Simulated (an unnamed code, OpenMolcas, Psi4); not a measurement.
# What PBE and CCSD(T) cost for CH7BGe

CH7BGe has 10 atoms, and is taken here with a charge of +1 and with spin multiplicity 2. A run at the CCSD(T)/def2-SVP level (95 basis functions) needed 2.2 min in the unnamed code, on 1 thread of an Arm Neoverse V2.

Neighbour distances include: B–Ge 2.07 Å, B–C 1.55 Å, Ge–H 1.54 Å, C–H 1.09 to 1.11 Å. Single points, run with the unnamed code. Settings: def2-SVP (95 functions); unrestricted. Hardware for each run: 1 thread of an Arm Neoverse V2.

| Method | Energy (hartree) | Correlation energy (hartree) | Wall time | Notes |
| --- | --- | --- | --- | --- |
| BLYP | −2143.46728 | – | 14 s |  |
| PBE | −2143.03672 | – | 14 s |  |
| r²SCAN | −2143.41186 | – | 30 s |  |
| HF | −2141.30864 | – | 5.7 s |  |
| HSE06 | −2143.10452 | – | 19 s |  |
| PBE0 | −2143.10882 | – | 20 s |  |
| ωB97M-V | −2143.27846 | – | 3.0 min |  |
| PBE-QIDH | −2142.73626 | – | 20 s | 11 frozen orbitals |
| MP2 | −2141.75430 | −0.44566 | 6.0 s | 11 frozen orbitals |
| RPA@PBE | −2142.04589 | −0.78452 | 29 s | 11 frozen orbitals |
| CCSD(T) | −2141.81199 | −0.50335 | 2.2 min | 11 frozen orbitals |

No ratio to PBE is drawn for the higher levels, because of different settings or searches for a lower state. MP2 gives 89 % of the correlation energy of CCSD(T).

The geometry is the same as above. Single points, run with OpenMolcas 26.06. Settings: def2-SVP (95 functions); unrestricted. Hardware for each run: 1 thread of an Intel Xeon Platinum 8259CL (Cascade Lake).

| Method | Energy (hartree) |
| --- | --- |
| PBE | −2143.03672 |
| r²SCAN | −2143.41174 |
| HF | −2141.30864 |
| B3LYP | −2143.51732 |

The geometry is the same as above. Single points, computed with Psi4 1.11. Settings: def2-SVP (95 functions); unrestricted.

| Method | Energy (hartree) | Correlation energy (hartree) | Hardware | Notes |
| --- | --- | --- | --- | --- |
| HF | −2141.30864 | – | 1 thread, Intel Xeon Platinum 8259CL (Cascade Lake) |  |
| HSE06 | −2143.10854 | – | 1 thread, Intel Xeon 6975P-C (Granite Rapids) |  |
| MP2 | −2141.75430 | −0.44566 | 1 thread, Intel Xeon Platinum 8259CL (Cascade Lake) | 11 frozen orbitals |
| CCSD | −2141.79775 | −0.48911 | 1 thread, Intel Xeon Platinum 8259CL (Cascade Lake) | 11 frozen orbitals |

MP2 gives 91 % of the correlation energy of CCSD.

The CCSD(T) run was launched with `dft run input.yaml --threads 1 --pin off --max-ram 3480MiB --events-out events.jsonl --progress --plain --runs-dir runs`.

Times are wall-clock times, each measured once on a shared host, where other jobs can slow it. The times of the unnamed code are those of a development build of December 2026. Unless noted, its times include a search for a lower state from other starts. Results belong to these settings; their convergence is not shown here.
